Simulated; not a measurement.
# What LDA and r²SCAN cost for MoRu34

The system is a supercell of composition MoRu34. A run at the r²SCAN level (35 atoms, 2×2×2 k mesh) took 17 s, on one NVIDIA H100 GPU and 2 threads of an AMD EPYC 7R13 (Zen 3). Every run below took under a minute.

Cell: 35 atoms, edges of 8.168, 8.168 and 8.574 Å, angles of 90°, 90° and 120°, 14.15 Å³ per atom. Single points with forces, computed with an electronic-structure code. Settings: a 2×2×2 k mesh; no spin polarisation. Each one ran with one NVIDIA H100 GPU and 2 threads of an AMD EPYC 7R13 (Zen 3).
- LDA (plane waves to 420 eV with PAW (an earlier set)): 22 s; no gap, largest force 0.228 eV/Å
- PBEsol (plane waves to 420 eV with PAW (an earlier set)): 14 s; no gap, largest force 0.147 eV/Å
- r²SCAN (plane waves to 500 eV with PAW (an earlier set)): 17 s; no gap, largest force 0.113 eV/Å

No ratio to LDA is drawn for r²SCAN, since the runs differ in settings.

Each time is the wall time of a single run on a shared host, where other jobs can slow it. Other jobs may have used the GPU too. The program was a development build of December 2026, and later builds may differ in speed. Results belong to these settings; their convergence is not shown here.
